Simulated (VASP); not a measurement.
# TlIn at 2 levels of theory: results, times and hardware

The system is a crystal of composition TlIn. A run at the PBE0 level (4 atoms, 3×3×2 k mesh) took 21 min in VASP, with 1 MPI rank on an AMD EPYC (Zen 5).

Cell: 4 atoms, space group P6_3/mmc, edges of 4.891, 4.891 and 6.117 Å, angles of 90°, 90° and 120°, 31.69 Å³ per atom. Single points with forces, stress and fields on a grid, run with VASP 6.6.1. Settings: no spin polarisation. Each one ran with 1 MPI rank on an AMD EPYC (Zen 5).
- PBE (plane waves to 500 eV with PAW (In_d, Tl_d); 8×8×6 mesh): 3.7 min; no gap, pressure 0.8 GPa, largest force 0.001 eV/Å
- PBE0 (plane waves to 400 eV with PAW (In_d, Tl_d); 3×3×2 mesh): 21 min; no gap, pressure 0.0 GPa, largest force 0.228 eV/Å

No cost ratio is given, since the runs differ in settings. The time of PBE0 includes a first step with PBE, which took 15 s.

Each step of the PBE0 run was launched with `mpirun -np 1 vasp_std > vasp.out`.

Each time is the wall time of a single run on a host shared with other jobs, which makes it rough. The 3×3×2 mesh is coarse, and a denser one would cost more. The results hold for the settings shown, and need not be converged.
